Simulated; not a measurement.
# The cost of calculations on Ag3SCl

The system is a crystal of composition Ag3SCl. A run at the r²SCAN level (5 atoms, 4×4×4 k mesh) finished in 13 s, on 2 threads of an Arm Neoverse N1. Every run below took under a minute.

Cell: 5 atoms, space group Pm-3m, edges of 5.980 Å, angles of 90°, 42.77 Å³ per atom. Single points with forces and stress, run with an electronic-structure code. Settings: a 4×4×4 k mesh; no spin polarisation.
- LDA (plane waves to 420 eV with PAW): 3.2 s on 1 thread of an Intel Xeon 6975P-C (Granite Rapids); gap 0.15 eV, pressure −7.7 GPa
- PBE (plane waves to 420 eV with PAW): 2.5 s on 1 thread of an Intel Xeon 6975P-C (Granite Rapids); gap 0.35 eV, pressure −5.9 GPa
- r²SCAN (plane waves to 500 eV with PAW): 13 s on 2 threads of an Arm Neoverse N1; gap 0.75 eV, pressure −6.8 GPa

No ratio to PBE is drawn for r²SCAN, since the runs differ in hardware and settings.

The r²SCAN run was launched with `dft run input.yaml --threads 2 --pin off --max-ram 5120MiB --backend cpu --events-out ev --progress --plain --runs-dir out`.

Each time is the wall time of a single run on a host shared with other jobs, which makes it rough. The program was a development build of December 2026, and later builds may differ in speed. Gaps are read on the k mesh, which can miss the band edges. The results hold for the settings shown, and need not be converged.
